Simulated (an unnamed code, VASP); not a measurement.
# What r²SCAN cost for HfO

The system is a crystal of composition HfO. A relaxation of cell and atoms at the r²SCAN level (2 atoms, 16×16×16 k mesh) took 24 s in the unnamed code, on 1 thread of a virtual AMD Turin (Zen 5).

Starting cell: 2 atoms, space group Fm-3m, edges of 3.218 Å, angles of 60°, 11.78 Å³ per atom. Relaxation of cell and atoms, computed with the unnamed code. Settings: plane waves to 500 eV with PAW; a 16×16×16 k mesh; no spin polarisation. r²SCAN took 24 s on 1 thread of a virtual AMD Turin (Zen 5). Result: relaxed volume 11.79 Å³/atom, no gap.

Starting cell: 2 atoms, space group Fm-3m, edges of 3.202 Å, angles of 60°, 11.61 Å³ per atom. Relaxation of cell and atoms, computed with VASP 6.6.1. Settings: plane waves to 600 eV with PAW (Hf_pv, O); a 16×16×16 k mesh; no spin polarisation; PBEsol. Result: relaxed volume 11.43 Å³/atom, no gap.

The r²SCAN run was launched with `dft run input.yaml --threads 1 --pin off --max-ram 2560MiB --backend cpu --events-out ev --progress --plain --runs-dir out`.

Each time is the wall time of a single run on a shared host, where other jobs can slow it. The times of the unnamed code are those of a development build of December 2026. The results hold for the settings shown, and need not be converged.
